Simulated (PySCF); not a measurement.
# The cost of calculations on TbH3S3

TbH3S3 has 7 atoms, and is taken here with a charge of +1 and with spin multiplicity 1. A run at the B3LYP level (99 basis functions) finished in 11 s in PySCF, on 2 threads of an Arm Neoverse V1, building on an earlier run.

Neighbour distances: Tb–S 2.42 Å, S–H 1.36 Å. Single points with forces, computed with PySCF 2.14.0. Settings: Tb lcecp-2-SVP with ECP53, S def2-SVP, H def2-SVP (99 functions); density fitting; 7 f electrons in the core, outside the multiplicity; started from an earlier run. Each one ran with 2 threads of an Arm Neoverse V1.
- revPBE: 11 s; energy −1239.05779 hartree, HOMO–LUMO gap 3.29 eV
- B3LYP: 11 s; energy −1239.28859 hartree, HOMO–LUMO gap 4.54 eV

No ratio is drawn from the two times, because of a start from an earlier run.

The B3LYP run was launched with `OMP_NUM_THREADS=2 python run.py`.

Each time is the wall time of a single run on a shared host, where other jobs can slow it. Results belong to these settings; their convergence is not shown here.
